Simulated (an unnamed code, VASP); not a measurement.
# How long does HSE06 take for NaSi11O24?

The system is a supercell of composition NaSi11O24 with a charge of −3 per cell. A run at the HSE06 level (36 atoms, 1×1×1 shifted k mesh) finished in 19 s in the unnamed code, on 8 threads of an AMD EPYC 7R43 (Zen 3), building on an earlier run.

Cell: 36 atoms, edges of 7.454, 7.454 and 10.042 Å, angles of 70.3°, 70.3° and 71.4°, 13.36 Å³ per atom. Single points with forces, computed with the unnamed code. Settings: a 1×1×1 shifted k mesh; no spin polarisation. Each one ran with 8 threads of an AMD EPYC 7R43 (Zen 3).

| Method | Basis | Gap (eV) | Largest force (eV/Å) | Wall time | Notes |
| --- | --- | --- | --- | --- | --- |
| PBE | PAW (an earlier set), 550 eV | 4.29 | 0.013 | 3.9 s |  |
| r²SCAN | PAW (an earlier set), 500 eV | 4.85 | 0.551 | 4.7 s |  |
| HSE06 | PAW (an earlier set), 420 eV | 6.00 | 0.765 | 19 s | started from an earlier run; also populations and analysis of states |

No ratio to PBE is drawn for r²SCAN or HSE06, since the runs differ in settings.

The cell is the same as above. Single points with forces and stress, run with VASP 6.6.1. Settings: no spin polarisation. Each one ran with 1 MPI rank on an AMD EPYC (Zen 5).

| Method | Basis | k mesh | Largest force (eV/Å) | Notes |
| --- | --- | --- | --- | --- |
| PBE | PAW (Na_pv, O, Si), 520 eV | 1×1×1 | 0.150 | also fields on a grid |
| r²SCAN | PAW (Na_pv, O, Si), 580 eV | 1×1×1 shifted | 0.414 | symmetry off; also fields on a grid |
| HSE06 | PAW (Na_pv, O, Si), 520 eV | 1×1×1 shifted | 0.643 | PRECFOCK = Fast; symmetry off |

The HSE06 (unnamed code) run was launched with `dft run input.yaml --threads 8 --pin off --max-ram 18841MiB --backend cpu --events-out ev --progress --plain --runs-dir out`.

Times are wall-clock times, each measured once on a shared host, where other jobs can slow it. The times of the unnamed code are those of a development build of December 2026. Gaps lie between the cell's highest filled and lowest empty level on the k mesh. The 1×1×1 mesh is coarse, and a denser one would cost more. The results hold for the settings shown, and need not be converged.
